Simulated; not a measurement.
# C2H2OSe: results and run times by method

C2H2OSe has 6 atoms, and is taken here as neutral and with spin multiplicity 1. A run at the CCSD(T)/def2-TZVPP level (169 basis functions) took 58 s, on 2 threads of an Intel Xeon Platinum 8259CL (Cascade Lake). Every run below took under a minute.

Neighbour distances include: C–Se 1.77 Å, C–O 1.21 Å, C–C 1.43 Å, Se–H 1.48 Å. Single points, computed with an electronic-structure code. Each one ran with 2 threads of an Intel Xeon Platinum 8259CL (Cascade Lake).

| Method | Basis | Energy (hartree) | Correlation energy (hartree) | HOMO–LUMO gap (eV) | Dipole (D) | Wall time | Notes |
| --- | --- | --- | --- | --- | --- | --- | --- |
| LDA | def2-TZVPP (169 functions) | −2549.47019 | – | 1.43 | – | 1.8 s |  |
| BLYP-D4 | def2-TZVPP (169 functions) | −2554.15593 | – | 1.65 | – | 2.6 s |  |
| B97M-V | def2-TZVPP (169 functions) | −2553.68160 | – | 2.33 | – | 10 s |  |
| r²SCAN-D4 | def2-TZVPP (169 functions) | −2554.04452 | – | 2.02 | 4.25 | 4.8 s | also forces |
| HSE06-D4 | def2-TZVPP (169 functions) | −2553.67476 | – | 3.17 | – | 4.0 s |  |
| LC-ωPBE | def2-TZVPP (169 functions) | −2553.68987 | – | 8.97 | – | 3.0 s |  |
| PBE0-D4 | def2-TZVPP (169 functions) | −2553.67915 | – | 3.96 | – | 3.2 s |  |
| B2PLYP | def2-TZVPP (169 functions) | −2553.64180 | – | – | – | 9.0 s | 12 frozen orbitals |
| MP2 | def2-QZVPP (320 functions) | −2552.73895 | −1.13520 | – | – | 31 s | 12 frozen orbitals |
| RPA@PBE | def2-TZVPP (169 functions) | −2552.73528 | −1.25183 | – | – | 8.5 s | 12 frozen orbitals |
| CCSD(T) | def2-TZVPP (169 functions) | −2552.40053 | −0.85114 | – | – | 58 s | 12 frozen orbitals |

On like hardware and at like settings, B2PLYP/def2-TZVPP took about 5.0 times as long as LDA/def2-TZVPP, RPA@PBE/def2-TZVPP about 4.7 times and CCSD(T)/def2-TZVPP about 32 times. No ratio to LDA/def2-TZVPP is drawn for r²SCAN-D4/def2-TZVPP or MP2/def2-QZVPP, since the runs differ in settings.

The CCSD(T)/def2-TZVPP run was launched with `dft run in.yaml --threads 2 --pin off --events-out ev --progress --plain --max-ram 4352MiB`.

Each time is the wall time of a single run on a shared host, where other jobs can slow it. The times of the program are those of a development build of December 2026. Unless noted, its times include a search for a lower state from other starts. The results hold for the settings shown, and need not be converged.
